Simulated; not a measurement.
# GeTe4 at 5 levels of theory: results, times and hardware

GeTe4 has 5 atoms, and is taken here as neutral and with spin multiplicity 5, which need not be its ground state. A run at the MP2/def2-TZVP level (248 basis functions) needed 34 s, on 4 threads of an Arm Neoverse V1, building on an earlier run. Every run below took under a minute.

Neighbour distances: Te–Te 2.71 to 3.27 Å, Ge–Te 2.63 to 2.78 Å. Single points, run with an electronic-structure code. Settings: def2-TZVP (248 functions); unrestricted; no search from other starts; core potential; started from an earlier run. Each one ran with 4 threads of an Arm Neoverse V1.
- PBE-D4: 9.0 s; energy −3148.88964 hartree
- r²SCAN-D4: 22 s; energy −3149.61501 hartree
- BHLYP-D4: 31 s; energy −3148.95590 hartree
- PBE0-D4: 23 s; energy −3148.99115 hartree
- MP2 (25 frozen orbitals): 34 s; energy −3145.48749 hartree, correlation energy −2.03060 hartree

No ratio to PBE-D4 is drawn for the higher levels, because of a start from an earlier run.

The MP2 run was launched with `dft run in.yaml --threads 4 --pin off --events-out ev --progress --plain --max-ram 4787MiB`.

Each time is the wall time of a single run on a shared host, where other jobs can slow it. The times of the program are those of a development build of December 2026. The results hold for the settings shown, and need not be converged.
